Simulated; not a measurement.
# What PBEsol and HSE06 cost for Al33As32

The system is a supercell of composition Al33As32 with a charge of −1 per cell. A run at the HSE06 level (65 atoms, 1×1×1 shifted k mesh) needed 68 s, on one NVIDIA GB300 GPU and 8 threads of an Arm Neoverse V2. Every run below took under five minutes.

Cell: 65 atoms, edges of 11.348 Å, angles of 90°, 22.48 Å³ per atom. Single point with forces, populations and analysis of states, computed with an electronic-structure code. Settings: plane waves to 420 eV with PAW; a 1×1×1 shifted k mesh; spin-polarised; symmetry off. HSE06 took 68 s on one NVIDIA GB300 GPU and 8 threads of an Arm Neoverse V2. Result: largest force 0.062 eV/Å.

At one k point in this cell, the results of HSE06 may be off.

Starting cell: 65 atoms, edges of 11.348 Å, angles of 90°, 22.48 Å³ per atom. Its atoms' positions may differ from those above. Relaxation of the atoms, run with an electronic-structure code. Further output: populations. Settings: plane waves to 420 eV with PAW; a 1×1×1 shifted k mesh; no spin polarisation; symmetry off. PBEsol took 4.7 s on one NVIDIA GB200 GPU and 8 threads of an Arm Neoverse V2. Result: gap 0.02 eV.

The HSE06 run was launched with `dft run in.yaml --threads 8 --pin off --max-ram 118750MiB --runs-dir r --events-out ev --progress --plain --backend cuda --devices 0,`.

Each time is the wall time of a single run on a host shared with other jobs, which makes it rough. Other jobs may have used the GPU too. The program was a development build of December 2026, and later builds may differ in speed. With spin, its times can include a search for a lower state. Gaps lie between the cell's highest filled and lowest empty level on the k mesh. The results hold for the settings shown, and need not be converged.
